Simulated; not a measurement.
# The cost of calculations on C4H6BrFO

C4H6BrFO (SMILES COC(F)=CCBr) has 13 atoms, and is taken here as neutral and with spin multiplicity 1. A run at the r²SCAN-D4/def2-SVP level (146 basis functions) needed 0.66 s, on 4 threads of an AMD EPYC 9R45 (Zen 5).

Neighbour distances include: C–Br 1.99 Å, C–F 1.35 Å, C–O 1.33 to 1.42 Å, C–C 1.33 to 1.48 Å. Single points, computed with an electronic-structure code. Hardware for each run: 4 threads of an AMD EPYC 9R45 (Zen 5).
- r²SCAN-D4 (def2-SVP, 146 functions; no search from other starts): 0.66 s; energy −2904.48517 hartree
- HF (STO-3G, 54 functions): 0.12 s; energy −2869.62866 hartree

No ratio is drawn from the two times, since the runs differ in settings.

The r²SCAN-D4/def2-SVP run was launched with `dft run input.yaml --threads 4 --pin off --max-ram 7830MiB --events-out events.jsonl --progress --plain --runs-dir runs`.

Each time is the wall time of a single run on a host shared with other jobs, which makes it rough. The program was a development build of December 2026, and later builds may differ in speed. Unless noted, its times include a search for a lower state from other starts. The results hold for the settings shown, and need not be converged.
